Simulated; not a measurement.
# The cost of calculations on Ga3AlN4

The system is a crystal of composition Ga3AlN4. A run at the HSE06 level (8 atoms, 6×6×6 k mesh) took 2.9 min, on one NVIDIA H100 GPU and 2 threads of an AMD EPYC 7R13 (Zen 3).

Cell: 8 atoms, space group R3m, edges of 10.476 Å, angles of 17.3°, 11.14 Å³ per atom. Single points with forces, stress and bands on a path, run with an electronic-structure code. Settings: no spin polarisation.

| Method | Basis | k mesh | Gap (eV) | Pressure (GPa) | Largest force (eV/Å) | Wall time | Hardware | Notes |
| --- | --- | --- | --- | --- | --- | --- | --- | --- |
| PBE | PAW, 420 eV | 10×10×10 | 2.17 | 5.8 | 0.085 | 18 s | 2 threads, AMD EPYC 7R13 (Zen 3) |  |
| r²SCAN | PAW, 500 eV | 10×10×10 | 2.62 | 0.0 | 0.002 | 28 s | 2 threads, AMD EPYC 7R13 (Zen 3) |  |
| HSE06 | PAW, 420 eV | 6×6×6 | 3.44 | −0.2 | 0.053 | 2.9 min | 1 × NVIDIA H100 + 2 threads, AMD EPYC 7R13 (Zen 3) |  |
| PBE0 | PAW, 420 eV | 6×6×6 | 4.13 | −0.3 | 0.055 | 2.1 min | 1 × NVIDIA H100 + 2 threads, AMD EPYC 7R13 (Zen 3) | also fields on a grid |

No ratio to PBE is drawn for r²SCAN, HSE06 or PBE0, since the runs differ in hardware or settings.

Starting cell: 8 atoms, space group R3m, edges of 10.583 Å, angles of 17.3°, 11.48 Å³ per atom. Relaxation of cell and atoms, run with an electronic-structure code. Further output: fields on a grid. Settings: plane waves to 500 eV with PAW; an 8×8×8 k mesh; no spin polarisation. r²SCAN took 88 s on 2 threads of an AMD EPYC 7R13 (Zen 3). Result: relaxed volume 11.14 Å³/atom, gap 2.62 eV.

The r²SCAN (relaxation) run was launched with `dft run input.yaml --threads 2 --pin off --max-ram 29491MiB --backend cpu --events-out ev --progress --plain --runs-dir out`.

Each time is the wall time of a single run on a host shared with other jobs, which makes it rough. Other jobs may have used the GPU too. The times of the program are those of a development build of December 2026. Gaps are read on the k mesh, which can miss the band edges. The results hold for the settings shown, and need not be converged.
